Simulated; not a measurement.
# Timings for C4H7BOSi: HF and r²SCAN

C4H7BOSi (SMILES BC1=CC=C(O)[SiH2]1) has 14 atoms, and is taken here as neutral and with spin multiplicity 1. A run at the r²SCAN-D4/def2-SVP level (137 basis functions) took 2.4 s, on 2 threads of an Intel Xeon Platinum 8488C (Sapphire Rapids). Every run below took under ten seconds.

Neighbour distances include: Si–C 1.88 to 1.91 Å, C–O 1.35 Å, C–C 1.35 to 1.43 Å, B–C 1.52 Å. Single points, run with an electronic-structure code. Hardware for each run: 2 threads of an Intel Xeon Platinum 8488C (Sapphire Rapids).

| Method | Basis | Energy (hartree) | HOMO–LUMO gap (eV) | Wall time | Notes |
| --- | --- | --- | --- | --- | --- |
| r²SCAN-D4 | def2-SVP (137 functions) | −545.69067 | 2.86 | 2.4 s | no search from other starts |
| HF | STO-3G (46 functions) | −537.45464 | – | 0.28 s |  |

No cost ratio is given, since the runs differ in settings.

The r²SCAN-D4/def2-SVP run was launched with `dft run input.yaml --threads 2 --pin off --max-ram 5220MiB --events-out events.jsonl --progress --plain --runs-dir runs`.

Times are wall-clock times, each measured once on a host shared with other jobs, which makes it rough. The times of the program are those of a development build of December 2026. Unless noted, its times include a search for a lower state from other starts. The results hold for the settings shown, and need not be converged.
